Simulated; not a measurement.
# Timings for Bi2Se: PBE and r²SCAN

The system is a crystal of composition Bi2Se. A run at the r²SCAN level (12 atoms, 12×12×2 k mesh) finished in 13 min, on 1 thread of an Arm Neoverse V2.

Cell: 12 atoms, space group P-3m1, edges of 4.259, 4.259 and 24.444 Å, angles of 90°, 90° and 120°, 32.01 Å³ per atom. Single points with forces, stress, bands on a path, DOS and populations, computed with an electronic-structure code. Settings: a 12×12×2 k mesh; no spin polarisation. Each run used 1 thread of an Arm Neoverse V2.

| Method | Basis | Gap (eV) | Pressure (GPa) | Largest force (eV/Å) | Wall time | Notes |
| --- | --- | --- | --- | --- | --- | --- |
| PBE | PAW, 420 eV | none | 0.0 | 0.007 | 8.0 min |  |
| r²SCAN | PAW, 500 eV | none | −1.0 | 0.340 | 13 min | also fields on a grid |

No cost ratio is given, since the runs differ in settings.

The r²SCAN run was launched with `dft run input.yaml --threads 1 --pin off --max-ram 2560MiB --backend cpu --events-out ev --progress --plain --runs-dir out`.

Each time is the wall time of a single run on a shared host, where other jobs can slow it. The times of the program are those of a development build of December 2026. Results belong to these settings; their convergence is not shown here.
